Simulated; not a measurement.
# What r²SCAN and CCSD(T) cost for C3H7FMg

C3H7FMg has 12 atoms, and is taken here as neutral and with spin multiplicity 1. A run at the CCSD(T)/def2-SVP level (109 basis functions) took 16 s, on 2 threads of an Arm Neoverse V1. Every run below took under a minute.

Neighbour distances include: Mg–F 2.17 Å, C–F 1.38 Å, C–C 1.32 to 1.49 Å, Mg–H 1.71 to 1.72 Å. Single points, computed with an electronic-structure code. Each one ran with 2 threads of an Arm Neoverse V1.
- MP2 (def2-TZVPP, 254 functions; 5 frozen orbitals): 6.0 s; energy −417.72350 hartree, correlation energy −0.96744 hartree
- CCSD(T) (def2-SVP, 109 functions; 5 frozen orbitals): 16 s; energy −417.15423 hartree, correlation energy −0.72242 hartree

No cost ratio is given, since the runs differ in settings.

Another geometry was used too. Neighbour distances include: Mg–F 2.29 Å, C–F 1.37 Å, C–C 1.32 to 1.49 Å, Mg–H 1.62 to 1.63 Å. Single point, computed with an electronic-structure code. Settings: def2-SVP (109 functions); no search from other starts. r²SCAN-D4 took 2.2 s on 2 threads of an Arm Neoverse V1. Result: energy −418.00138 hartree, HOMO–LUMO gap 4.62 eV.

The CCSD(T)/def2-SVP run was launched with `dft run input.yaml --threads 2 --pin off --max-ram 5220MiB --events-out events.jsonl --progress --plain --runs-dir runs`.

Times are wall-clock times, each measured once on a shared host, where other jobs can slow it. The times of the program are those of a development build of December 2026. Unless noted, its times include a search for a lower state from other starts. The results hold for the settings shown, and need not be converged.
